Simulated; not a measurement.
# What PBE and PBE0 cost for Zn3Te4

Zn3Te4 has 7 atoms, and is taken here with a charge of −1 and with spin multiplicity 2. A run at the PBE0-D4/def2-SVP level (197 basis functions) took 24 s, on 4 threads of an Arm Neoverse V1, building on an earlier run.

Neighbour distances: Zn–Te 2.51 to 2.65 Å, Zn–Zn 2.82 to 2.94 Å. Single points, computed with an electronic-structure code. Settings: def2-SVP (197 functions); unrestricted; no search from other starts; core potential; started from an earlier run. Each one ran with 4 threads of an Arm Neoverse V1.
- PBE-D4: 11 s; energy −6409.03398 hartree
- PBE0-D4: 24 s; energy −6409.19350 hartree

No ratio is drawn from the two times, because of a start from an earlier run.

The PBE0-D4 run was launched with `dft run in.yaml --threads 4 --pin off --events-out ev --progress --plain --max-ram 4787MiB`.

Times are wall-clock times, each measured once on a shared host, where other jobs can slow it. The program was a development build of December 2026, and later builds may differ in speed. The results hold for the settings shown, and need not be converged.
